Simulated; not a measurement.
# BeAl at 12 levels of theory: results, times and hardware

BeAl has 2 atoms, and is taken here with a charge of −1 and with spin multiplicity 3, which need not be its ground state. A run at the CCSDT/aug-cc-pVDZ level (50 basis functions) needed 1.7 min, on 1 thread of an Arm Neoverse V2. Every run below took under five minutes.

Neighbour distances: Be–Al 2.41 Å. Single points, run with an electronic-structure code. Hardware for each run: 1 thread of an Arm Neoverse V2.

| Method | Basis | Energy (hartree) | Correlation energy (hartree) | Wall time | Notes |
| --- | --- | --- | --- | --- | --- |
| PBE | aug-cc-pVDZ (50 functions) | −256.92997 | – | 4.9 s | unrestricted |
| revPBE | aug-cc-pVDZ (50 functions) | −257.04729 | – | 5.5 s | unrestricted |
| r²SCAN | aug-cc-pVDZ (50 functions) | −257.05604 | – | 23 s | unrestricted |
| HF | aug-cc-pVDZ (50 functions) | −256.47753 | – | 2.4 s | unrestricted |
| B3LYP | aug-cc-pVDZ (50 functions) | −257.11596 | – | 8.5 s | unrestricted |
| PBE0 | aug-cc-pVDZ (50 functions) | −256.95364 | – | 4.1 s | unrestricted |
| ωB97M-V | aug-cc-pVDZ (50 functions) | −257.05925 | – | 13 s | unrestricted |
| B2PLYP | aug-cc-pVDZ (50 functions) | −256.94375 | – | 9.5 s | 6 frozen orbitals; unrestricted |
| MP2 | pcseg-2 (49 functions) | −256.60141 | −0.14542 | 0.99 s | no frozen orbitals; restricted open-shell; also forces |
| RPA@PBE | aug-cc-pVDZ (50 functions) | −256.66339 | −0.21041 | 8.5 s | 6 frozen orbitals; unrestricted |
| CCSD(T) | def2-TZVP (56 functions) | −256.59345 | −0.13828 | 0.63 s | 6 frozen orbitals; restricted open-shell; no search from other starts |
| CCSDT | aug-cc-pVDZ (50 functions) | −256.58740 | −0.12031 | 1.7 min | 5 frozen orbitals; restricted open-shell; density fitting; also forces |

No ratio to PBE/aug-cc-pVDZ is drawn for the higher levels, because of different settings or searches for a lower state. The highest filled level lies above zero in at least one run, where the extra charge is then held only by the finite basis. ⟨S²⟩ of the unrestricted determinant reaches 2.60, against 2.00 for a pure spin state. The T1 diagnostic reaches 0.060, so coupled cluster is less dependable here than usual.

The CCSDT/aug-cc-pVDZ run was launched with `dft run in.yaml --threads 1 --pin off --events-out ev --progress --plain --max-ram 2393MiB`.

Times are wall-clock times, each measured once on a host shared with other jobs, which makes it rough. The program was a development build of December 2026, and later builds may differ in speed. Unless noted, its times include a search for a lower state from other starts. Results belong to these settings; their convergence is not shown here.
